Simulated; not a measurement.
# CH3NSi2 at 2 levels of theory: results, times and hardware

CH3NSi2 (SMILES C=[SiH][Si]#N) has 7 atoms, and is taken here as neutral and with spin multiplicity 1. A run at the r²SCAN-D4/def2-SVP level (79 basis functions) needed 1.8 s, on 1 thread of an Intel Xeon at 2.7 GHz.

Neighbour distances include: Si–Si 2.26 Å, Si–N 1.56 Å, Si–C 1.76 Å, Si–H 1.48 Å. Single points, computed with an electronic-structure code. Hardware for each run: 1 thread of an Intel Xeon at 2.7 GHz.
- r²SCAN-D4 (def2-SVP, 79 functions; no search from other starts): 1.8 s; energy −673.12217 hartree, HOMO–LUMO gap 2.64 eV
- HF (STO-3G, 31 functions): 0.27 s; energy −663.83703 hartree

No cost ratio is given, since the runs differ in settings.

The r²SCAN-D4/def2-SVP run was launched with `dft run input.yaml --threads 1 --pin off --max-ram 2610MiB --events-out events.jsonl --progress --plain --runs-dir runs`.

Each time is the wall time of a single run on a shared host, where other jobs can slow it. The times of the program are those of a development build of December 2026. Unless noted, its times include a search for a lower state from other starts. The results hold for the settings shown, and need not be converged.
